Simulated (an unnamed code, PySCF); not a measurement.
# The cost of calculations on C3H11FSi2

C3H11FSi2 (SMILES C[SiH](F)CC[SiH3]) has 17 atoms, and is taken here as neutral and with spin multiplicity 1. A run at the CCSD(T)/def2-SVP level (147 basis functions) finished in 19 s in the unnamed code, on 4 threads of an Arm Neoverse V2.

Neighbour distances include: Si–F 1.65 Å, Si–C 1.87 to 1.90 Å, C–C 1.54 Å, Si–H 1.50 to 1.51 Å. Single points, run with the unnamed code. Each run used 4 threads of an Arm Neoverse V2.
- MP2 (def2-TZVPP, 362 functions; 14 frozen orbitals): 6.6 s; energy −798.53954 hartree, correlation energy −1.03288 hartree
- CCSD(T) (def2-SVP, 147 functions; 14 frozen orbitals): 19 s; energy −797.96218 hartree, correlation energy −0.92217 hartree

No cost ratio is given, since the runs differ in settings.

Another geometry was used too. Neighbour distances include: Si–F 1.62 Å, Si–C 1.89 to 1.90 Å, C–C 1.53 Å, Si–H 1.46 to 1.47 Å. Single point, run with PySCF 2.14.0 (with in-house routines). Settings: def2-SVP (147 functions); density fitting; continuum solvent, dimethylsulfoxide; PBE0. Result: energy −798.99995 hartree, HOMO–LUMO gap 9.13 eV, dipole 3.05 D.

Neighbour distances include: Si–F 1.62 Å, Si–C 1.89 to 1.90 Å, C–C 1.53 Å, Si–H 1.46 to 1.47 Å. Single point, computed with the unnamed code. Settings: def2-SVP (147 functions); no search from other starts. r²SCAN-D4 took 1.7 s on 4 threads of an Arm Neoverse V2. Result: energy −799.31474 hartree.

The CCSD(T)/def2-SVP run was launched with `dft run input.yaml --threads 4 --pin off --max-ram 7830MiB --events-out events.jsonl --progress --plain --runs-dir runs`.

Times are wall-clock times, each measured once on a shared host, where other jobs can slow it. The unnamed code was a development build of December 2026, and later builds may differ in speed. Unless noted, its times include a search for a lower state from other starts. The results hold for the settings shown, and need not be converged.
